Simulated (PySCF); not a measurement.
# The cost of calculations on C6H4OS3

C6H4OS3 (SMILES Oc1c(S)sc2ccsc12) has 14 atoms, and is taken here as neutral and with spin multiplicity 1. An NMR calculation at the ωB97X-D/pcSseg-1 level (211 basis functions) finished in 41 s in PySCF, on 1 thread of an Arm Neoverse V2.

Neighbour distances include: C–S 1.73 to 1.75 Å, C–O 1.36 Å, C–C 1.36 to 1.41 Å, S–H 1.33 Å. NMR calculations, computed with PySCF 2.14.0 (with in-house routines). Settings: pcSseg-1 (211 functions); density fitting. Each run used 1 thread of an Arm Neoverse V2.
- KT2 (continuum solvent, tetrahydrofuran): 33 s; mean C shielding 63.9 ppm, mean H shielding 25.50 ppm, HOMO–LUMO gap 3.12 eV
- ωB97X-D (continuum solvent, benzene): 41 s; mean C shielding 51.9 ppm, mean H shielding 25.72 ppm, HOMO–LUMO gap 8.04 eV

No cost ratio is given, since the runs differ in settings.

Each time is the wall time of a single run on a shared host, where other jobs can slow it. Results belong to these settings; their convergence is not shown here.
